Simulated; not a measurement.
# SnH4O4 at 6 levels of theory: results, times and hardware

SnH4O4 has 9 atoms, and is taken here as neutral and with spin multiplicity 1. A run at the CCSD(T)/def2-SVP level (102 basis functions) took 9.0 s, on 4 threads of an Arm Neoverse V1, building on an earlier run. Every run below took under ten seconds.

Neighbour distances: Sn–O 2.07 to 2.47 Å, O–O 1.45 to 1.46 Å, Sn–H 1.80 Å, O–H 0.97 to 1.00 Å. Single points, run with an electronic-structure code. Settings: no search from other starts; core potential; started from an earlier run. Each run used 4 threads of an Arm Neoverse V1.

| Method | Basis | Energy (hartree) | Correlation energy (hartree) | HOMO–LUMO gap (eV) | Dipole (D) | Wall time | Notes |
| --- | --- | --- | --- | --- | --- | --- | --- |
| PBE-D4 | def2-TZVP (198 functions) | −517.26874 | – | 2.94 | 1.03 | 1.9 s | also forces |
| r²SCAN-D4 | def2-TZVP (198 functions) | −517.49806 | – | 3.45 | – | 3.2 s |  |
| PBE0-D4 | def2-TZVP (198 functions) | −517.24830 | – | 4.93 | – | 2.4 s |  |
| r²SCANh-D4 | def2-TZVP (198 functions) | −517.46016 | – | 4.23 | – | 3.8 s |  |
| ωB97X-V | def2-TZVP (198 functions) | −517.43311 | – | 9.05 | – | 6.0 s |  |
| CCSD(T) | def2-SVP (102 functions) | −515.59431 | −0.92893 | – | – | 9.0 s | 8 frozen orbitals |

No ratio to PBE-D4/def2-TZVP is drawn for the higher levels, since the runs differ in settings.

The CCSD(T)/def2-SVP run was launched with `dft run in.yaml --threads 4 --pin off --events-out ev --progress --plain --max-ram 3916MiB`.

Each time is the wall time of a single run on a shared host, where other jobs can slow it. The times of the program are those of a development build of December 2026. Results belong to these settings; their convergence is not shown here.
